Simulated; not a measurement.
# What PBEsol and HSE06 cost for MgSi17N24

The system is a supercell of composition MgSi17N24 with a charge of −2 per cell. A run at the HSE06 level (42 atoms, 1×1×1 shifted k mesh) needed 10 s, on one NVIDIA H100 GPU and 2 threads of an AMD EPYC 7R13 (Zen 3). Every run below took under a minute.

Cell: 42 atoms, edges of 7.625, 7.625 and 8.731 Å, angles of 90°, 90° and 120°, 10.47 Å³ per atom. Single point with forces, populations and analysis of states, computed with an electronic-structure code. Settings: plane waves to 420 eV with PAW; a 1×1×1 shifted k mesh; no spin polarisation; symmetry off. HSE06 took 10 s on one NVIDIA H100 GPU and 2 threads of an AMD EPYC 7R13 (Zen 3). Result: gap 6.44 eV, largest force 0.243 eV/Å.

Starting cell: 42 atoms, edges of 7.625, 7.625 and 8.731 Å, angles of 90°, 90° and 120°, 10.47 Å³ per atom. Its atoms' positions may differ from those above. Relaxation of the atoms, computed with an electronic-structure code. Further output: populations. Settings: plane waves to 420 eV with PAW; a 1×1×1 shifted k mesh; no spin polarisation; symmetry off. PBEsol took 7.2 s on one NVIDIA H100 GPU and 2 threads of an AMD EPYC 7R13 (Zen 3). Result: gap 4.87 eV.

The HSE06 run was launched with `dft run in.yaml --threads 2 --pin off --max-ram 20900MiB --runs-dir r --events-out ev --progress --plain --backend cuda --devices 0, --max-vram 18GiB`.

Times are wall-clock times, each measured once on a shared host, where other jobs can slow it. Other jobs may have used the GPU too. The times of the program are those of a development build of December 2026. Gaps lie between the cell's highest filled and lowest empty level on the k mesh. The 1×1×1 mesh is coarse, and a denser one would cost more. The results hold for the settings shown, and need not be converged.
